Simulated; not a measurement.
# The cost of calculations on C8H6

C8H6 (SMILES C#CC1=CC(=C)C=C1) has 14 atoms, and is taken here as neutral and with spin multiplicity 3, which need not be its ground state. A run at the CCSD(T)/def2-SVP level (142 basis functions) took 2.5 min, on 4 threads of an Arm Neoverse V1. Every run below took under five minutes.

Neighbour distances: C–C 1.23 to 1.49 Å, C–H 1.08 to 1.10 Å. Single points, computed with an electronic-structure code. Settings: unrestricted. Each one ran with 4 threads of an Arm Neoverse V1.
- MP2 (def2-TZVPP, 332 functions; 8 frozen orbitals): 48 s; energy −307.55618 hartree, correlation energy −1.14111 hartree
- CCSD(T) (def2-SVP, 142 functions; 8 frozen orbitals): 2.5 min; energy −307.15298 hartree, correlation energy −1.07008 hartree

No ratio is drawn from the two times, since the runs differ in settings. ⟨S²⟩ of the unrestricted determinant reaches 2.64, against 2.00 for a pure spin state.

Neighbour distances: C–C 1.23 to 1.49 Å, C–H 1.08 to 1.10 Å. Single point, run with an electronic-structure code. Settings: def2-SVPD (208 functions); unrestricted. PBE0 took 9.9 s on 4 threads of an Arm Neoverse V1. Result: energy −307.68520 hartree.

The CCSD(T)/def2-SVP run was launched with `dft run input.yaml --threads 4 --pin off --max-ram 7830MiB --events-out events.jsonl --progress --plain --runs-dir runs`.

Times are wall-clock times, each measured once on a shared host, where other jobs can slow it. The program was a development build of December 2026, and later builds may differ in speed. Unless noted, its times include a search for a lower state from other starts. The results hold for the settings shown, and need not be converged.
